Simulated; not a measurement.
# What PBE and r²SCAN cost for LaHf31O64

The system is a supercell of composition LaHf31O64. A run at the r²SCAN level (96 atoms, 1×1×1 k mesh) needed 12 s, on one NVIDIA H100 GPU and 4 threads of an AMD EPYC 7R13 (Zen 3).

Cell: 96 atoms, edges of 10.589, 11.438 and 10.203 Å, angles of 90°, 90° and 62.4°, 11.41 Å³ per atom. Single points with forces, computed with an electronic-structure code. Settings: a 1×1×1 k mesh; spin-polarised; total moment held. Hardware for each run: one NVIDIA H100 GPU and 4 threads of an AMD EPYC 7R13 (Zen 3).
- PBE (plane waves to 420 eV with PAW (an earlier set); started from an earlier run): 5.8 s; gap 0.10 eV, largest force 0.010 eV/Å, net moment 1.00 μB
- r²SCAN (plane waves to 500 eV with PAW (an earlier set)): 12 s; gap 0.12 eV, largest force 0.227 eV/Å, net moment 1.00 μB

No ratio is drawn from the two times, since the runs differ in settings.

Each time is the wall time of a single run on a shared host, where other jobs can slow it. Other jobs may have used the GPU too. The times of the program are those of a development build of December 2026. With spin, its times can include a search for a lower state. Gaps lie between the cell's highest filled and lowest empty level on the k mesh. The results hold for the settings shown, and need not be converged.
